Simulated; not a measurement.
# The cost of calculations on ReRu3

The system is a crystal of composition ReRu3. A relaxation of cell and atoms at the r²SCAN level (8 atoms, 9×9×10 k mesh) finished in 1.7 min, on 4 threads of an Arm Neoverse V1. Every run below took under five minutes.

Starting cell: 8 atoms, space group P6_3/mmc, edges of 5.470, 5.470 and 4.327 Å, angles of 90°, 90° and 120°, 14.02 Å³ per atom. Relaxations of cell and atoms, run with an electronic-structure code. Settings: no spin polarisation.
- PBE (plane waves to 420 eV with PAW; 12×12×10 mesh): 2.8 min on 1 thread of an Arm Neoverse V2; relaxed volume 14.01 Å³/atom, no gap
- r²SCAN (plane waves to 500 eV with PAW; 9×9×10 mesh): 1.7 min on 4 threads of an Arm Neoverse V1; relaxed volume 13.75 Å³/atom, no gap

No ratio is drawn from the two times, since the runs differ in hardware and settings.

The r²SCAN run was launched with `dft run input.yaml --threads 4 --pin off --max-ram 8192MiB --backend cpu --events-out ev --progress --plain --runs-dir out`.

Times are wall-clock times, each measured once on a host shared with other jobs, which makes it rough. The program was a development build of December 2026, and later builds may differ in speed. The results hold for the settings shown, and need not be converged.
